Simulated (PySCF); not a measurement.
# C3H9AlO2: results and run times by method

C3H9AlO2 (SMILES C[O+]([AlH3-])CC=O) has 15 atoms, and is taken here as neutral and with spin multiplicity 1. An NMR calculation at the PBE0/def2-TZVP level (246 basis functions) finished in 29 s in PySCF, on 1 thread of an Arm Neoverse V1. Every run below took under a minute.

Neighbour distances include: Al–O 1.88 Å, C–O 1.19 to 1.42 Å, C–C 1.51 Å, Al–H 1.57 to 1.59 Å. NMR calculations, computed with PySCF 2.14.0 (with in-house routines). Settings: density fitting. Each run used 1 thread of an Arm Neoverse V1.
- LC-ωPBE (pcSseg-1, 154 functions; also field gradients): 30 s; mean C shielding 75.5 ppm, mean H shielding 26.93 ppm, HOMO–LUMO gap 11.25 eV
- PBE0 (def2-TZVP, 246 functions; continuum solvent, chloroform): 29 s; mean C shielding 73.3 ppm, mean H shielding 26.86 ppm, HOMO–LUMO gap 6.51 eV

No ratio is drawn from the two times, since the runs differ in settings.

Each time is the wall time of a single run on a shared host, where other jobs can slow it. The results hold for the settings shown, and need not be converged.
